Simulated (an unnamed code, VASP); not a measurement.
# How long does r²SCAN take for Sc?

The system is a crystal of composition Sc. A run at the r²SCAN level (2 atoms, 11×11×11 k mesh) took 4.0 min in VASP, with 1 MPI rank on an Intel Xeon Platinum 8375C (Ice Lake).

Cell: 2 atoms, space group Fddd, edges of 2.885, 4.859 and 3.003 Å, angles of 81.8°, 118.7° and 107.3°, 17.63 Å³ per atom. Single point with forces and stress, computed with VASP 6.6.1. Settings: plane waves to 520 eV with PAW (Sc_sv); an 11×11×11 k mesh; no spin polarisation. r²SCAN took 4.0 min with 1 MPI rank on an Intel Xeon Platinum 8375C (Ice Lake). Result: no gap, pressure 30.0 GPa.

The time of r²SCAN includes a first step with PBE, which took 51 s.

Another cell: 2 atoms, space group Fddd, edges of 2.917, 4.914 and 3.037 Å, angles of 81.8°, 118.7° and 107.3°, 18.23 Å³ per atom. Single point with forces, stress, bands on a path, DOS, Bader charges, populations and fields on a grid, run with the unnamed code. Settings: plane waves to 420 eV with PAW; an 11×11×11 k mesh; no spin polarisation; started from an earlier run; PBEsol. Result: no gap, pressure 20.3 GPa.

Each step of the r²SCAN run was launched with `mpirun -np 1 vasp_std > vasp.out`.

Times are wall-clock times, each measured once on a shared host, where other jobs can slow it. The unnamed code was a development build of December 2026. Results belong to these settings; their convergence is not shown here.
